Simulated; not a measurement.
# Timings for InGeSiHCl: HF and r²SCAN

InGeSiHCl (SMILES [H].[Si][Ge]1<-[Cl][In]1) has 5 atoms, and is taken here as neutral and with spin multiplicity 2. A run at the r²SCAN-D4/def2-SVP level (99 basis functions) took 2.9 s, on 2 threads of an Intel Xeon 6975P-C (Granite Rapids). Every run below took under ten seconds.

Neighbour distances: In–Ge 2.95 Å, In–Cl 2.67 Å, Ge–Cl 2.46 Å, Ge–Si 2.40 Å. No bond of normal length joins InGeSiCl and H, which come within 2.10 Å. Single points, computed with an electronic-structure code. Settings: unrestricted. Each run used 2 threads of an Intel Xeon 6975P-C (Granite Rapids).
- r²SCAN-D4 (def2-SVP, 99 functions; no search from other starts; core potential): 2.9 s; energy −3016.91386 hartree
- HF (STO-3G, 64 functions): 6.0 s; energy −8475.26990 hartree

No ratio is drawn from the two times, since the runs differ in settings. ⟨S²⟩ of the unrestricted determinant reaches 0.92, against 0.75 for a pure spin state.

The r²SCAN-D4/def2-SVP run was launched with `dft run input.yaml --threads 2 --pin off --max-ram 4350MiB --events-out events.jsonl --progress --plain --runs-dir runs`.

Each time is the wall time of a single run on a shared host, where other jobs can slow it. The program was a development build of December 2026, and later builds may differ in speed. Unless noted, its times include a search for a lower state from other starts. Results belong to these settings; their convergence is not shown here.
